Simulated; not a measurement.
# Timings for Sn5Se5: PBE, PBE0 and more

Sn5Se5 has 10 atoms, and is taken here as neutral and with spin multiplicity 1. A run at the PBE0-D4/def2-SVP level (290 basis functions) took 74 s, on 4 threads of an Arm Neoverse N1, building on an earlier run. Every run below took under five minutes.

Neighbour distances: Sn–Se 2.54 to 2.79 Å. Single points, computed with an electronic-structure code. Settings: no search from other starts. Hardware for each run: 4 threads of an Arm Neoverse N1.
- PBE-D4 (def2-SVP, 290 functions; core potential; started from an earlier run): 19 s; energy −13076.57151 hartree, HOMO–LUMO gap 1.80 eV
- r²SCAN-D4 (def2-SVP, 290 functions; core potential; started from an earlier run): 42 s; energy −13078.70573 hartree, HOMO–LUMO gap 2.00 eV
- HF (STO-3G, 225 functions): 47 s; energy −41684.78410 hartree, HOMO–LUMO gap 7.26 eV
- PBE0-D4 (def2-SVP, 290 functions; core potential; started from an earlier run; also forces): 74 s; energy −13076.96477 hartree, HOMO–LUMO gap 3.12 eV, dipole 1.14 D

No ratio to PBE-D4/def2-SVP is drawn for r²SCAN-D4/def2-SVP or PBE0-D4/def2-SVP, because of different settings or a start from an earlier run.

The PBE0-D4/def2-SVP run was launched with `dft run in.yaml --threads 4 --pin off --events-out ev --progress --plain --max-ram 6963MiB`.

Each time is the wall time of a single run on a shared host, where other jobs can slow it. The times of the program are those of a development build of December 2026. Results belong to these settings; their convergence is not shown here.
